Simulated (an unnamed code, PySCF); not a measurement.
# Timings for C6H5Br: r²SCAN, CCSD(T) and more

C6H5Br (SMILES BrC=C1C=CC=C1) has 12 atoms, and is taken here as neutral and with spin multiplicity 1. A run at the CCSD(T)/def2-SVP level (141 basis functions) needed 35 s in the unnamed code, on 4 threads of an Arm Neoverse V1.

Neighbour distances: C–Br 1.86 Å, C–C 1.35 to 1.47 Å, C–H 1.09 Å. Single points, run with the unnamed code. Each run used 4 threads of an Arm Neoverse V1.

| Method | Basis | Energy (hartree) | Correlation energy (hartree) | Wall time | Notes |
| --- | --- | --- | --- | --- | --- |
| MP2 | def2-TZVPP (304 functions) | −2803.77822 | −1.21961 | 10 s | 15 frozen orbitals |
| CCSD(T) | def2-SVP (141 functions) | −2803.08195 | −1.09205 | 35 s | 15 frozen orbitals |

No cost ratio is given, since the runs differ in settings.

Another geometry was used too. Neighbour distances: C–Br 1.88 Å, C–C 1.34 to 1.46 Å, C–H 1.07 to 1.08 Å. TDDFT calculation with polarisability and fields on a grid, computed with PySCF 2.14.0 (with in-house routines). Settings: def2-SVPD (201 functions); density fitting; PBE0 (6 singlets and 2 triplets). Result: lowest singlet excitation 3.20 eV, HOMO–LUMO gap 4.31 eV.

Neighbour distances: C–Br 1.88 Å, C–C 1.34 to 1.46 Å, C–H 1.07 to 1.08 Å. Single point, run with the unnamed code. Settings: def2-SVP (141 functions); no search from other starts. r²SCAN-D4 took 2.3 s on 4 threads of an Arm Neoverse V1. Result: energy −2805.12180 hartree.

The CCSD(T)/def2-SVP run was launched with `dft run input.yaml --threads 4 --pin off --max-ram 7830MiB --events-out events.jsonl --progress --plain --runs-dir runs`.

Each time is the wall time of a single run on a host shared with other jobs, which makes it rough. The unnamed code was a development build of December 2026, and later builds may differ in speed. Unless noted, its times include a search for a lower state from other starts. Results belong to these settings; their convergence is not shown here.
